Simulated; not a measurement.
# CH3AlFSi at 2 levels of theory: results, times and hardware

CH3AlFSi (SMILES [CH3][Al+][Si]F) has 7 atoms, and is taken here with a charge of +1 and with spin multiplicity 1. A run at the r²SCAN-D4/def2-SVP level (79 basis functions) needed 1.1 s, on 1 thread of an Intel Xeon 6975P-C (Granite Rapids). Every run below took under ten seconds.

Neighbour distances: Al–Si 2.47 Å, Si–F 1.63 Å, Al–C 1.96 Å, C–H 1.10 Å. Single points, run with an electronic-structure code. Each one ran with 1 thread of an Intel Xeon 6975P-C (Granite Rapids).

| Method | Basis | Energy (hartree) | HOMO–LUMO gap (eV) | Wall time | Notes |
| --- | --- | --- | --- | --- | --- |
| r²SCAN-D4 | def2-SVP (79 functions) | −670.99551 | 1.52 | 1.1 s | no search from other starts |
| HF | STO-3G (31 functions) | −661.66175 | – | 0.12 s |  |

No cost ratio is given, since the runs differ in settings.

The r²SCAN-D4/def2-SVP run was launched with `dft run input.yaml --threads 1 --pin off --max-ram 2610MiB --events-out events.jsonl --progress --plain --runs-dir runs`.

Each time is the wall time of a single run on a host shared with other jobs, which makes it rough. The times of the program are those of a development build of December 2026. Unless noted, its times include a search for a lower state from other starts. Results belong to these settings; their convergence is not shown here.
